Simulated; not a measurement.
Timings for NaI2: PBE, PBE0 and more

NaI2 has 3 atoms, and is taken here with a charge of −1 and with spin multiplicity 3, which need not be its ground state. A run at the PBE0-D4/def2-TZVPD level (153 basis functions) needed 4.0 s, on 4 threads of an Arm Neoverse V1. Every run below took under ten seconds.

Neighbour distances: I–I 3.38 Å, Na–I 2.89 Å. Single points, computed with an electronic-structure code. Settings: def2-TZVPD (153 functions); unrestricted; no search from other starts; core potential. Hardware for each run: 4 threads of an Arm Neoverse V1.

Method     Energy (hartree)  Wall time  Notes
PBE-D4     −757.69060        2.8 s      started from an earlier run
r²SCAN-D4  −758.03106        6.5 s      started from an earlier run
PBE0-D4    −757.75481        4.0 s

No ratio to PBE-D4 is drawn for r²SCAN-D4 or PBE0-D4, because of different settings or a start from an earlier run. The highest filled level lies above zero in at least one run, where the extra charge is then held only by the finite basis.

The PBE0-D4 run was launched with:
    dft run in.yaml --threads 4 --pin off --events-out ev --progress --plain --max-ram 3916MiB

Times are wall-clock times, each measured once on a shared host, where other jobs can slow it. The program was a development build of December 2026, and later builds may differ in speed. The results hold for the settings shown, and need not be converged.
